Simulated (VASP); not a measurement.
# Timings for ZnGe4: PBE and r²SCAN

The system is a crystal of composition ZnGe4. A run at the r²SCAN level (5 atoms, 10×10×10 k mesh) finished in 56 min in VASP, with 1 MPI rank on an AMD EPYC (Zen 5).

Cell: 5 atoms, space group Immm, edges of 5.619 Å, angles of 137.6°, 103.2° and 91.9°, 22.15 Å³ per atom. Single points with forces and stress, run with VASP 6.6.1. Settings: a 10×10×10 k mesh; no spin polarisation. Each run used 1 MPI rank on an AMD EPYC (Zen 5).
- PBE (plane waves to 500 eV with PAW (Ge_d, Zn)): 9.8 min; no gap, pressure 0.0 GPa, largest force 0.002 eV/Å
- r²SCAN (plane waves to 550 eV with PAW (Ge_d, Zn); also fields on a grid): 56 min; no gap, pressure −2.4 GPa, largest force 0.173 eV/Å

No cost ratio is given, since the runs differ in settings. The time of r²SCAN includes a first step with PBE, which took 12 min.

Each step of the r²SCAN run was launched with `mpirun -np 1 vasp_std > vasp.out`.

Times are wall-clock times, each measured once on a host shared with other jobs, which makes it rough. Results belong to these settings; their convergence is not shown here.
